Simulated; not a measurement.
# What MP2 and CCSD(T) cost for WN4H6

WN4H6 has 11 atoms, and is taken here as neutral and with spin multiplicity 3, which need not be its ground state. A run at the CCSD(T)/def2-SVP level (118 basis functions) needed 2.1 min, on 2 threads of an Arm Neoverse V2. Every run below took under five minutes.

Neighbour distances: W–N 1.94 to 2.01 Å, N–N 1.31 Å, W–H 1.71 Å, N–H 1.02 to 1.03 Å. Single points, computed with an electronic-structure code. Settings: unrestricted; core potential. Each one ran with 2 threads of an Arm Neoverse V2.

| Method | Basis | Energy (hartree) | Correlation energy (hartree) | Wall time | Notes |
| --- | --- | --- | --- | --- | --- |
| MP2 | def2-TZVPP (264 functions) | −289.05162 | −1.30267 | 18 s | 4 frozen orbitals |
| CCSD(T) | def2-SVP (118 functions) | −288.51065 | −1.06139 | 2.1 min | 4 frozen orbitals |

No ratio is drawn from the two times, since the runs differ in settings.

The CCSD(T)/def2-SVP run was launched with `dft run input.yaml --threads 2 --pin off --max-ram 5220MiB --events-out events.jsonl --progress --plain --runs-dir runs`.

Times are wall-clock times, each measured once on a host shared with other jobs, which makes it rough. The times of the program are those of a development build of December 2026. Unless noted, its times include a search for a lower state from other starts. Results belong to these settings; their convergence is not shown here.
